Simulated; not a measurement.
# How long does r²SCAN take for C3H5Ga?

C3H5Ga has 9 atoms, and is taken here as neutral and with spin multiplicity 1. A run at the r²SCAN-D4/def2-SVP level (99 basis functions) took 1.7 s, on 2 threads of an Intel Xeon at 2.7 GHz.

Neighbour distances: C–C 1.20 to 1.44 Å, C–H 1.05 to 1.10 Å. No bond of normal length joins C3H4, Ga and H, which come within 1.98 Å. Single points, computed with an electronic-structure code. Each run used 2 threads of an Intel Xeon at 2.7 GHz.
- r²SCAN-D4 (def2-SVP, 99 functions; no search from other starts): 1.7 s; energy −2041.63670 hartree
- HF (STO-3G, 38 functions): 0.87 s; energy −2015.75995 hartree

No ratio is drawn from the two times, since the runs differ in settings.

The r²SCAN-D4/def2-SVP run was launched with `dft run input.yaml --threads 2 --pin off --max-ram 4350MiB --events-out events.jsonl --progress --plain --runs-dir runs`.

Each time is the wall time of a single run on a shared host, where other jobs can slow it. The times of the program are those of a development build of December 2026. Unless noted, its times include a search for a lower state from other starts. Results belong to these settings; their convergence is not shown here.
